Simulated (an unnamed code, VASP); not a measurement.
BaCoS2: results and run times by method

The system is a periodic cell of composition BaCoS2. A run at the r²SCAN+U level (8 atoms, 4×2×4 k mesh) took 81 min in VASP, with 1 MPI rank on an Intel Xeon Platinum 8375C (Ice Lake).

Cell: 8 atoms, edges of 4.601, 8.993 and 4.598 Å, angles of 90°, 90.4° and 90°, 23.78 Å³ per atom. Single point with forces, stress and populations, run with VASP 6.6.1. Settings: plane waves to 660 eV with PAW (Ba_sv, Co, S); a 4×2×4 k mesh; spin-polarised; symmetry off. r²SCAN+U (U = 2.87 eV on Co) took 81 min with 1 MPI rank on an Intel Xeon Platinum 8375C (Ice Lake). Result: no gap, pressure −1.6 GPa, largest force 0.105 eV/Å, net moment 4.42 μB.

The time of r²SCAN+U includes a first step with PBE, which took 29 min.

Another cell: 8 atoms, edges of 4.621, 9.031 and 4.618 Å, angles of 90°, 90.4° and 90°, 24.09 Å³ per atom. Single point with forces and stress, run with the unnamed code. Settings: plane waves to 420 eV with PAW; a 4×2×4 k mesh; no spin polarisation; PBE. Result: no gap, pressure −7.1 GPa, largest force 0.642 eV/Å.

The forces show that the atoms are well away from equilibrium.

Each step of the r²SCAN+U run was launched with:
    mpirun -np 1 vasp_std > vasp.out

Times are wall-clock times, each measured once on a shared host, where other jobs can slow it. Results belong to these settings; their convergence is not shown here.
